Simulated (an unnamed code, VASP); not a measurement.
# How long does PBE0 take for MoAl?

The system is a crystal of composition MoAl. A run at the PBE0 level (2 atoms, 6×6×3 k mesh) took 36 s in the unnamed code, on one NVIDIA H100 GPU and 2 threads of an AMD EPYC 7R13 (Zen 3).

Cell: 2 atoms, space group P6/mmm, edges of 2.756, 2.756 and 5.203 Å, angles of 90°, 90° and 120°, 17.11 Å³ per atom. Single points with forces and stress, run with the unnamed code. Settings: a 6×6×3 k mesh; no spin polarisation.

| Method | Basis | Gap (eV) | Pressure (GPa) | Wall time | Hardware | Notes |
| --- | --- | --- | --- | --- | --- | --- |
| PBE | PAW, 420 eV | none | −0.1 | 1.6 s | 2 threads, Arm Neoverse V1 | also bands on a path and fields on a grid |
| r²SCAN | PAW, 500 eV | none | −2.3 | 2.4 s | 2 threads, Arm Neoverse V1 | also bands on a path |
| HF | PAW, 420 eV | none | 2.3 | 31 s | 2 threads, Intel Xeon Platinum 8175M (Skylake) | also fields on a grid |
| PBE0 | PAW, 420 eV | none | −2.8 | 36 s | 1 × NVIDIA H100 + 2 threads, AMD EPYC 7R13 (Zen 3) | also fields on a grid |
| r²SCAN0 | PAW, 500 eV | none | −4.2 | 25 s | 2 threads, Intel Xeon Platinum 8175M (Skylake) |  |
| r²SCANh | PAW, 500 eV | none | −2.6 | 25 s | 2 threads, Intel Xeon Platinum 8175M (Skylake) |  |

No ratio to PBE is drawn for the higher levels, since the runs differ in hardware or settings.

The starting cell is the same as above. Relaxation of cell and atoms, run with VASP 6.6.1. Settings: plane waves to 500 eV with PAW (Al, Mo_sv); a 6×6×3 k mesh; no spin polarisation; PBE0 with 1 MPI rank on an Intel Xeon Platinum 8375C (Ice Lake). Result: relaxed volume 16.65 Å³/atom, no gap.

PBE0 includes a first relaxation with PBE.

Each step of the PBE0 (VASP) run was launched with `mpirun -np 1 vasp_std > vasp.out`.

Times are wall-clock times, each measured once on a shared host, where other jobs can slow it. Other jobs may have used the GPU too. The unnamed code was a development build of December 2026, and later builds may differ in speed. The results hold for the settings shown, and need not be converged.
